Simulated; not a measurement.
# What PBE and r²SCAN cost for LuGa3

The system is a crystal of composition LuGa3. A relaxation of cell and atoms at the r²SCAN level (4 atoms, 12×12×12 k mesh) took 2.3 min, on 1 thread of an Arm Neoverse V2. Every run below took under five minutes.

Starting cell: 4 atoms, space group Pm-3m, edges of 4.178 Å, angles of 90°, 18.23 Å³ per atom. Relaxations of cell and atoms, computed with an electronic-structure code. Settings: a 12×12×12 k mesh; no spin polarisation.
- PBE (plane waves to 420 eV with PAW): 48 s on 1 thread of an Intel Xeon 6975P-C (Granite Rapids); relaxed volume 18.71 Å³/atom, no gap
- r²SCAN (plane waves to 500 eV with PAW): 2.3 min on 1 thread of an Arm Neoverse V2; relaxed volume 18.01 Å³/atom, no gap

No ratio is drawn from the two times, since the runs differ in hardware and settings.

The r²SCAN run was launched with `dft run input.yaml --threads 1 --pin off --max-ram 2560MiB --backend cpu --events-out ev --progress --plain --runs-dir out`.

Each time is the wall time of a single run on a host shared with other jobs, which makes it rough. The times of the program are those of a development build of December 2026. Results belong to these settings; their convergence is not shown here.
